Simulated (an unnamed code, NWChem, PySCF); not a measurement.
Timings for Li2H2: PBE, CCSD(T) and more

Li2H2 has 4 atoms, and is taken here as neutral and with spin multiplicity 1.

Neighbour distances: Li–Li 2.20 Å, Li–H 1.68 to 1.69 Å. Single points, computed with the unnamed code. Settings: STO-3G (12 functions). Hardware for each run: 1 thread of an AMD EPYC 9R45 (Zen 5).

Method    Energy (hartree)  Correlation energy (hartree)  Wall time  Notes
BLYP      −15.96609         –                             0.38 s
PBE       −15.92157         –                             0.32 s
r²SCAN    −15.96303         –                             0.64 s
B3LYP     −16.00212         –                             0.38 s
HSE06     −15.93241         –                             0.40 s
PBE0      −15.93531         –                             0.32 s
B2PLYP    −15.93408         –                             0.52 s     no frozen orbitals
RPA@PBE   −15.86102         −0.06657                      0.46 s     no frozen orbitals
CCSD(T)   −15.83551         −0.03882                      0.06 s     no frozen orbitals
CCSDT     −15.83565         −0.03896                      0.08 s     no frozen orbitals
CCSDT(Q)  −15.83566         −0.03896                      0.08 s     no frozen orbitals
CCSDTQ    −15.83566         −0.03897                      0.32 s     no frozen orbitals
full CI   −15.83566         –                             0.93 s     no frozen orbitals

No ratio to PBE is drawn for the higher levels, because of different settings or a very short run. CCSDTQ lies 0.15 millihartree below CCSD(T).

The geometry is the same as above. Single points, computed with NWChem 7.3.0.

Method   Basis                    Energy (hartree)  Correlation energy (hartree)  HOMO–LUMO gap (eV)  Hardware                                               Notes
N12      def2-SVP (28 functions)  −16.25700         –                             –                   1 thread, Intel Xeon Platinum 8375C (Ice Lake)
HF       def2-SVP (28 functions)  −16.03008         –                             9.37                1 thread, Intel Xeon Platinum 8488C (Sapphire Rapids)  also forces
B3LYP    6-31G* (32 functions)    −16.23550         –                             –                   1 thread, Intel Xeon Platinum 8488C (Sapphire Rapids)  also forces
MP2      pcseg-2 (58 functions)   −16.12341         −0.07983                      –                   1 thread, Intel Xeon Platinum 8488C (Sapphire Rapids)  also forces
CCSD(T)  pcseg-2 (58 functions)   −16.14314         −0.09956                      –                   1 thread, Intel Xeon Platinum 8488C (Sapphire Rapids)

No ratio to N12/def2-SVP is drawn for B3LYP/6-31G*, MP2/pcseg-2 or CCSD(T)/pcseg-2, since the runs differ in hardware and settings.

The geometry is the same as above. Single points, computed with PySCF 2.14.0. Settings: STO-6G (12 functions). Hardware for each run: 1 thread of an Arm Neoverse V1.

Method    Energy (hartree)  Correlation energy (hartree)  HOMO–LUMO gap (eV)
PBE       −16.10429         –                             4.46
r²SCAN    −16.14666         –                             5.31
B3LYP     −16.18693         –                             5.85
B2PLYP    −16.11805         –                             –
MP2       −16.00570         −0.02684                      –
CISD      −16.01696         −0.03810                      –
CCSD(T)   −16.01779         −0.03893                      –
CCSDT(Q)  −16.01793         −0.03907                      –

No ratio to PBE is drawn for the higher levels, because of a very short run.

The CCSD(T)/pcseg-2 run was launched with:
    nwchem h2li2.nw > h2li2.out

Each time is the wall time of a single run on a shared host, where other jobs can slow it. The times of the unnamed code are those of a development build of December 2026. Unless noted, its times include a search for a lower state from other starts. Results belong to these settings; their convergence is not shown here.
